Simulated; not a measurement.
# Timings for CH5AgGeO: HF and r²SCAN

CH5AgGeO has 9 atoms, and is taken here as neutral and with spin multiplicity 1. A run at the r²SCAN-D4/def2-SVP level (116 basis functions) needed 2.1 s, on 2 threads of an Intel Xeon at 2.7 GHz. Every run below took under ten seconds.

Neighbour distances: Ag–O 2.06 Å, Ge–O 1.70 Å, Ge–C 2.10 Å, C–H 1.09 to 1.11 Å. No bond of normal length joins CH3AgGeO, H and H, which come within 0.78 Å. Single points, computed with an electronic-structure code. Each one ran with 2 threads of an Intel Xeon at 2.7 GHz.

| Method | Basis | Energy (hartree) | Wall time | Notes |
| --- | --- | --- | --- | --- |
| r²SCAN-D4 | def2-SVP (116 functions) | −2339.88281 | 2.1 s | no search from other starts; core potential |
| HF | STO-3G (60 functions) | −7312.35132 | 2.0 s |  |

No ratio is drawn from the two times, since the runs differ in settings.

The r²SCAN-D4/def2-SVP run was launched with `dft run input.yaml --threads 2 --pin off --max-ram 4350MiB --events-out events.jsonl --progress --plain --runs-dir runs`.

Times are wall-clock times, each measured once on a shared host, where other jobs can slow it. The times of the program are those of a development build of December 2026. Unless noted, its times include a search for a lower state from other starts. The results hold for the settings shown, and need not be converged.
